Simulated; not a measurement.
# How long does HSE06 take for LiCa27F54?

The system is a supercell of composition LiCa27F54 with a charge of +1 per cell. A run at the HSE06 level (82 atoms, 1×1×1 k mesh) finished in 89 s, on 8 threads of an Intel Xeon 6975P-C (Granite Rapids). Every run below took under five minutes.

Cell: 82 atoms, edges of 11.692 Å, angles of 60°, 13.78 Å³ per atom. Single points with forces, computed with an electronic-structure code. Settings: no spin polarisation. Hardware for each run: 8 threads of an Intel Xeon 6975P-C (Granite Rapids).

| Method | Basis | k mesh | Gap (eV) | Largest force (eV/Å) | Wall time |
| --- | --- | --- | --- | --- | --- |
| PBE | PAW (an earlier set), 420 eV | 1×1×1 shifted | 7.39 | 0.000 | 9.5 s |
| r²SCAN | PAW (an earlier set), 500 eV | 1×1×1 | 7.86 | 0.041 | 8.2 s |
| HSE06 | PAW (an earlier set), 420 eV | 1×1×1 | 9.27 | 0.072 | 89 s |

No ratio to PBE is drawn for r²SCAN or HSE06, since the runs differ in settings.

The HSE06 run was launched with `dft run input.yaml --threads 8 --pin off --max-ram 19783MiB --backend cpu --events-out ev --progress --plain --runs-dir out`.

Times are wall-clock times, each measured once on a host shared with other jobs, which makes it rough. The program was a development build of December 2026, and later builds may differ in speed. Gaps lie between the cell's highest filled and lowest empty level on the k mesh. Results belong to these settings; their convergence is not shown here.
